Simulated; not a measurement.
# C3H8Si2 at 2 levels of theory: results, times and hardware

C3H8Si2 has 13 atoms, and is taken here with a charge of −1 and with spin multiplicity 2. A run at the B3LYP-D3(BJ)/def2-SVP level (118 basis functions) took 3.6 s, on 4 threads of an Arm Neoverse V2. Every run below took under ten seconds.

Neighbour distances: Si–C 1.81 to 1.90 Å, C–C 1.21 to 1.44 Å, Si–H 1.48 to 1.49 Å, C–H 1.10 Å. Single points with forces, computed with an electronic-structure code. Each run used 4 threads of an Arm Neoverse V2.

| Method | Basis | Energy (hartree) | Wall time | Notes |
| --- | --- | --- | --- | --- |
| PBE-D3(BJ) | cc-pVDZ (118 functions) | −697.51654 | 9.5 s | unrestricted |
| B3LYP-D3(BJ) | def2-SVP (118 functions) | −697.77672 | 3.6 s | restricted open-shell; no search from other starts |

No cost ratio is given, since the runs differ in settings.

The B3LYP-D3(BJ)/def2-SVP run was launched with `dft run in.yaml --threads 4 --pin off --events-out ev --progress --plain --max-ram 10444MiB`.

Each time is the wall time of a single run on a shared host, where other jobs can slow it. The program was a development build of December 2026, and later builds may differ in speed. Unless noted, its times include a search for a lower state from other starts. The results hold for the settings shown, and need not be converged.
